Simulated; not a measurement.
C4H8S at 2 levels of theory: results, times and hardware

C4H8S has 13 atoms, and is taken here with a charge of +1 and with spin multiplicity 2. A run at the LC-ωPBE/6-31G level (65 basis functions) took 1.1 s, on 4 threads of an Intel Xeon Platinum 8559C (Emerald Rapids). Every run below took under ten seconds.

Neighbour distances: C–S 1.66 Å, C–C 1.40 to 1.68 Å, S–H 1.29 Å, C–H 0.85 to 1.29 Å. The geometry need not be a minimum. Single point with forces, computed with an electronic-structure code. Settings: 6-31G (65 functions); unrestricted. LC-ωPBE took 1.1 s on 4 threads of an Intel Xeon Platinum 8559C (Emerald Rapids). Result: energy −554.52359 hartree.

Another geometry was used too. Neighbour distances: C–S 1.93 Å, C–C 1.11 to 1.65 Å, S–H 1.36 Å, C–H 1.06 to 1.28 Å. No bond of normal length joins C4H6S, H and H, which come within 1.46 Å. The geometry need not be a minimum. Single point with forces, run with an electronic-structure code. Settings: cc-pVDZ (114 functions); unrestricted; density fitting; scalar-relativistic. BLYP-D3(BJ)-ATM took 3.4 s on 4 threads of an Intel Xeon Platinum 8559C (Emerald Rapids). Result: energy −555.78173 hartree.

The LC-ωPBE/6-31G run was launched with:
    dft run in.yaml --threads 4 --pin off --events-out ev --progress --plain --max-ram 10444MiB

Times are wall-clock times, each measured once on a host shared with other jobs, which makes it rough. The times of the program are those of a development build of December 2026. Unless noted, its times include a search for a lower state from other starts. The results hold for the settings shown, and need not be converged.
